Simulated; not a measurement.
# How long does HSE06 take for Ga27As27H?

The system is a supercell of composition Ga27As27H with a charge of −1 per cell. A run at the HSE06 level (55 atoms, 1×1×1 shifted k mesh) finished in 36 s, on one NVIDIA H100 GPU and 2 threads of an AMD EPYC 7R13 (Zen 3), building on an earlier run.

Cell: 55 atoms, edges of 12.017 Å, angles of 60°, 22.31 Å³ per atom. Single points with forces, run with an electronic-structure code. Settings: no spin polarisation. Hardware for each run: one NVIDIA H100 GPU and 2 threads of an AMD EPYC 7R13 (Zen 3).
- PBE (plane waves to 420 eV with PAW (an earlier set); 2×2×2 shifted mesh; started from an earlier run; also populations and analysis of states): 15 s; gap 1.06 eV, largest force 0.012 eV/Å
- r²SCAN (plane waves to 500 eV with PAW (an earlier set); 2×2×2 shifted mesh): 4.7 s; gap 1.43 eV, largest force 0.287 eV/Å
- HSE06 (plane waves to 420 eV with PAW (an earlier set); 1×1×1 shifted mesh; started from an earlier run; also populations and analysis of states): 36 s; largest force 0.430 eV/Å

No ratio to PBE is drawn for r²SCAN or HSE06, since the runs differ in settings. At one k point in this cell, the results of HSE06 may be off.

Times are wall-clock times, each measured once on a host shared with other jobs, which makes it rough. Other jobs may have used the GPU too. The program was a development build of December 2026, and later builds may differ in speed. Gaps lie between the cell's highest filled and lowest empty level on the k mesh. Results belong to these settings; their convergence is not shown here.
